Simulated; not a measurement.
# SiNSeF: results and run times by method

SiNSeF (SMILES F[Se]1=[Si]=N1) has 4 atoms, and is taken here as neutral and with spin multiplicity 1. A run at the r²SCAN-D4/def2-SVP level (78 basis functions) finished in 3.3 s, on 1 thread of an Intel Xeon at 2.5 GHz (Skylake/Cascade Lake). Every run below took under ten seconds.

Neighbour distances: Si–Se 2.46 Å, Se–F 1.89 Å, N–Se 1.80 Å, Si–N 1.68 Å. Single points, run with an electronic-structure code. Hardware for each run: 1 thread of an Intel Xeon at 2.5 GHz (Skylake/Cascade Lake).

| Method | Basis | Energy (hartree) | Wall time | Notes |
| --- | --- | --- | --- | --- |
| r²SCAN-D4 | def2-SVP (78 functions) | −2844.95711 | 3.3 s | no search from other starts |
| HF | STO-3G (37 functions) | −2810.79977 | 0.71 s |  |

No ratio is drawn from the two times, since the runs differ in settings.

The r²SCAN-D4/def2-SVP run was launched with `dft run input.yaml --threads 1 --pin off --max-ram 2610MiB --events-out events.jsonl --progress --plain --runs-dir runs`.

Times are wall-clock times, each measured once on a shared host, where other jobs can slow it. The program was a development build of December 2026, and later builds may differ in speed. Unless noted, its times include a search for a lower state from other starts. The results hold for the settings shown, and need not be converged.
